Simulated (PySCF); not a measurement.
How long does B3LYP take for C5H4F2?

C5H4F2 (SMILES FC=C(F)C1=CC1) has 11 atoms, and is taken here as neutral and with spin multiplicity 1. An NMR calculation at the B3LYP/pcSseg-1 level (139 basis functions) needed 20 s in PySCF, on 1 thread of an Arm Neoverse N1.

Neighbour distances: C–F 1.32 to 1.34 Å, C–C 1.31 to 1.50 Å, C–H 1.09 to 1.10 Å. NMR calculations, computed with PySCF 2.14.0 (with in-house routines). Settings: pcSseg-1 (139 functions); density fitting. Each run used 1 thread of an Arm Neoverse N1.

Method     Mean C shielding (ppm)  Mean H shielding (ppm)  HOMO–LUMO gap (eV)  Wall time
LDA        68.4                    26.34                   3.36                22 s
PBE        72.0                    26.77                   3.43                27 s
B3LYP      69.5                    26.87                   4.99                20 s
BHandHLYP  73.8                    26.80                   7.38                19 s
CAM-B3LYP  70.9                    26.75                   7.74                25 s

With matching settings and hardware, B3LYP took about 0.72 times as long as PBE. A ratio under one can come from fewer iterations or a quieter host.

Each time is the wall time of a single run on a shared host, where other jobs can slow it. The results hold for the settings shown, and need not be converged.
